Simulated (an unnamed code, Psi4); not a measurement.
# How long does CCSD take for SnCl4?

SnCl4 (SMILES [Cl][Sn]([Cl])([Cl])[Cl]) has 5 atoms, and is taken here as neutral and with spin multiplicity 3, which need not be its ground state. A run at the CCSD/def2-SVP level (98 basis functions) took 2.0 min in Psi4, on 1 thread of an Intel Xeon 6975P-C (Granite Rapids).

Neighbour distances: Sn–Cl 2.29 Å. Single points, computed with Psi4 1.11. Settings: def2-SVP (98 functions); unrestricted; core potential.

| Method | Energy (hartree) | Correlation energy (hartree) | Dipole (D) | Wall time | Hardware | Notes |
| --- | --- | --- | --- | --- | --- | --- |
| r²SCAN | −2054.49350 | – | 0.00 | 71 s | 1 thread, Intel Xeon 6975P-C (Granite Rapids) |  |
| HF | −2050.71379 | – | 2.90 | 5.4 s | 1 thread, AMD EPYC 7R43 (Zen 3) |  |
| B3LYP | −2054.63444 | – | 0.00 | 27 s | 1 thread, Intel Xeon 6975P-C (Granite Rapids) |  |
| HSE06 | −2053.98603 | – | 0.00 | 80 s | 1 thread, AMD EPYC 7R43 (Zen 3) | also forces |
| PBE0 | −2053.91133 | – | 0.00 | 40 s | 1 thread, Intel Xeon 6975P-C (Granite Rapids) | also forces |
| DSD-PBEP86 | −2052.65297 | – | – | 33 s | 1 thread, AMD EPYC 7R43 (Zen 3) | 24 frozen orbitals; density fitting for correlation |
| MP2 | −2051.34115 | −0.62735 | – | 11 s | 1 thread, AMD EPYC 7R43 (Zen 3) | 24 frozen orbitals |
| MP3 | −2051.38885 | −0.67506 | – | 13 s | 1 thread, Intel Xeon 6975P-C (Granite Rapids) | 24 frozen orbitals |
| CCSD | −2051.39306 | −0.67927 | – | 2.0 min | 1 thread, Intel Xeon 6975P-C (Granite Rapids) | 24 frozen orbitals |

No ratio to r²SCAN is drawn for the higher levels, since the runs differ in hardware or settings. MP2 gives 92 % of the correlation energy of CCSD.

The geometry is the same as above. Single points, computed with the unnamed code. Settings: def2-SVP (98 functions); unrestricted; core potential. Hardware for each run: 1 thread of an Arm Neoverse V1.

| Method | Energy (hartree) |
| --- | --- |
| PBE | −2053.77530 |
| HF | −2050.73430 |
| PBE0 | −2053.91133 |

No ratio to PBE is drawn for PBE0, because of searches for a lower state.

The CCSD run was launched with `python run.py`.

Times are wall-clock times, each measured once on a shared host, where other jobs can slow it. The unnamed code was a development build of December 2026. Results belong to these settings; their convergence is not shown here.
